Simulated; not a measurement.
# What r²SCAN and PBE0 cost for NSO

NSO (SMILES N#S[O-]) has 3 atoms, and is taken here with a charge of −1 and with spin multiplicity 3, which need not be its ground state. A run at the PBE0/def2-TZVPD level (123 basis functions) took 2.1 s, on 2 threads of an Arm Neoverse V2. Every run below took under ten seconds.

Neighbour distances: S–O 1.51 Å, N–S 1.48 Å. Single point, run with an electronic-structure code. Settings: def2-TZVPD (123 functions); unrestricted. PBE0 took 2.1 s on 2 threads of an Arm Neoverse V2. Result: energy −527.88179 hartree.

Another geometry was used too. Neighbour distances: S–O 1.53 Å, N–S 1.47 Å. Single point, run with an electronic-structure code. Settings: def2-SVPD (70 functions); unrestricted; no search from other starts. r²SCAN-D4 took 1.2 s on 2 threads of an Arm Neoverse V2. Result: energy −527.77019 hartree.

The PBE0/def2-TZVPD run was launched with `dft run input.yaml --threads 2 --pin off --max-ram 4350MiB --events-out events.jsonl --progress --plain --runs-dir runs`.

Each time is the wall time of a single run on a shared host, where other jobs can slow it. The times of the program are those of a development build of December 2026. Unless noted, its times include a search for a lower state from other starts. Results belong to these settings; their convergence is not shown here.
